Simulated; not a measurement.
# Timings for CH4NS: HF and r²SCAN

CH4NS (SMILES C[S+]=N) has 7 atoms, and is taken here with a charge of +1 and with spin multiplicity 1. A run at the r²SCAN-D4/def2-SVP level (66 basis functions) finished in 2.2 s, on 1 thread of an Intel Xeon at 2.5 GHz (Skylake/Cascade Lake). Every run below took under ten seconds.

Neighbour distances: N–S 1.48 Å, C–S 1.80 Å, N–H 1.01 Å, C–H 1.09 Å. Single points, computed with an electronic-structure code. Each run used 1 thread of an Intel Xeon at 2.5 GHz (Skylake/Cascade Lake).

| Method | Basis | Energy (hartree) | Wall time | Notes |
| --- | --- | --- | --- | --- |
| r²SCAN-D4 | def2-SVP (66 functions) | −492.80614 | 2.2 s | no search from other starts |
| HF | STO-3G (23 functions) | −486.33846 | 0.25 s |  |

No cost ratio is given, since the runs differ in settings.

The r²SCAN-D4/def2-SVP run was launched with `dft run input.yaml --threads 1 --pin off --max-ram 2610MiB --events-out events.jsonl --progress --plain --runs-dir runs`.

Each time is the wall time of a single run on a host shared with other jobs, which makes it rough. The times of the program are those of a development build of December 2026. Unless noted, its times include a search for a lower state from other starts. Results belong to these settings; their convergence is not shown here.
